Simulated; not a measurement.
# CH8AlFSi2: results and run times by method

CH8AlFSi2 (SMILES C[SiH2][Al]([F])[SiH3]) has 13 atoms, and is taken here as neutral and with spin multiplicity 1. A run at the CCSD(T)/def2-TZVPP level (300 basis functions) finished in 4.3 min, on 4 threads of an Arm Neoverse V1.

Neighbour distances include: Al–Si 2.46 Å, Al–F 1.66 Å, Si–C 1.88 Å, Si–H 1.49 Å. Single points, computed with an electronic-structure code. Hardware for each run: 4 threads of an Arm Neoverse V1.

| Method | Basis | Energy (hartree) | Correlation energy (hartree) | HOMO–LUMO gap (eV) | Dipole (D) | Wall time | Notes |
| --- | --- | --- | --- | --- | --- | --- | --- |
| PBE-D4 | def2-TZVPP (300 functions) | −963.74620 | – | 3.32 | 2.00 | 3.6 s | also forces |
| r²SCAN-D4 | def2-TZVPP (300 functions) | −964.19026 | – | 3.69 | 1.99 | 6.5 s | also forces |
| PBE0-D4 | def2-TZVPP (300 functions) | −963.83799 | – | 5.07 | – | 4.5 s |  |
| ωB97M-V | def2-TZVPP (300 functions) | −964.20926 | – | 8.62 | 1.93 | 17 s | also forces |
| ωB97X-V | def2-TZVPP (300 functions) | −964.16163 | – | 9.14 | – | 12 s |  |
| B2PLYP | def2-TZVPP (300 functions) | −963.88143 | – | – | – | 8.0 s | 17 frozen orbitals |
| MP2 | def2-QZVPP (564 functions) | −962.76306 | −0.81597 | – | – | 32 s | 17 frozen orbitals |
| CCSD(T) | def2-TZVPP (300 functions) | −962.76499 | −0.84972 | – | – | 4.3 min | 17 frozen orbitals |

With matching settings and hardware, r²SCAN-D4/def2-TZVPP took about 1.8 times as long as PBE-D4/def2-TZVPP, and ωB97M-V/def2-TZVPP about 4.7 times. No ratio to PBE-D4/def2-TZVPP is drawn for the other higher levels, since the runs differ in settings.

The CCSD(T)/def2-TZVPP run was launched with `dft run in.yaml --threads 4 --pin off --events-out ev --progress --plain --max-ram 10444MiB`.

Times are wall-clock times, each measured once on a host shared with other jobs, which makes it rough. The times of the program are those of a development build of December 2026. Unless noted, its times include a search for a lower state from other starts. The results hold for the settings shown, and need not be converged.
